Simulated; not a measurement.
# What HF and r²SCAN cost for CH8AlBSi

CH8AlBSi (SMILES CB[SiH+][AlH3-]) has 12 atoms, and is taken here as neutral and with spin multiplicity 1. A run at the r²SCAN-D4/def2-SVP level (104 basis functions) needed 2.3 s, on 2 threads of an Arm Neoverse V1. Every run below took under ten seconds.

Neighbour distances include: Al–Si 2.54 Å, B–Si 1.95 Å, B–C 1.57 Å, Si–H 1.49 Å. Single points, run with an electronic-structure code. Each one ran with 2 threads of an Arm Neoverse V1.

| Method | Basis | Energy (hartree) | Wall time | Notes |
| --- | --- | --- | --- | --- |
| r²SCAN-D4 | def2-SVP (104 functions) | −599.26357 | 2.3 s | no search from other starts |
| HF | STO-3G (36 functions) | −590.95264 | 0.16 s |  |

No cost ratio is given, since the runs differ in settings.

The r²SCAN-D4/def2-SVP run was launched with `dft run input.yaml --threads 2 --pin off --max-ram 4350MiB --events-out events.jsonl --progress --plain --runs-dir runs`.

Each time is the wall time of a single run on a shared host, where other jobs can slow it. The times of the program are those of a development build of December 2026. Unless noted, its times include a search for a lower state from other starts. Results belong to these settings; their convergence is not shown here.
